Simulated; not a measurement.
# The cost of calculations on C4H9NSSi

C4H9NSSi (SMILES C[SiH2]SC(C)C#N) has 16 atoms, and is taken here as neutral and with spin multiplicity 1. A run at the CCSD(T)/def2-SVP level (151 basis functions) took 31 s, on 4 threads of an Arm Neoverse V2. Every run below took under a minute.

Neighbour distances include: Si–S 2.19 Å, C–S 1.87 Å, Si–C 1.88 Å, C–N 1.16 Å. Single points, run with an electronic-structure code. Each run used 4 threads of an Arm Neoverse V2.
- MP2 (def2-TZVPP, 365 functions; 15 frozen orbitals): 11 s; energy −898.91184 hartree, correlation energy −1.16262 hartree
- CCSD(T) (def2-SVP, 151 functions; 15 frozen orbitals): 31 s; energy −898.31790 hartree, correlation energy −1.04766 hartree

No ratio is drawn from the two times, since the runs differ in settings.

Another geometry was used too. Neighbour distances include: Si–S 2.17 Å, C–S 1.85 Å, Si–C 1.89 Å, C–N 1.14 Å. Single point, run with an electronic-structure code. Settings: def2-SVP (151 functions); no search from other starts. r²SCAN-D4 took 2.2 s on 4 threads of an Arm Neoverse V2. Result: energy −899.73531 hartree.

The CCSD(T)/def2-SVP run was launched with `dft run input.yaml --threads 4 --pin off --max-ram 7830MiB --events-out events.jsonl --progress --plain --runs-dir runs`.

Each time is the wall time of a single run on a shared host, where other jobs can slow it. The times of the program are those of a development build of December 2026. Unless noted, its times include a search for a lower state from other starts. The results hold for the settings shown, and need not be converged.
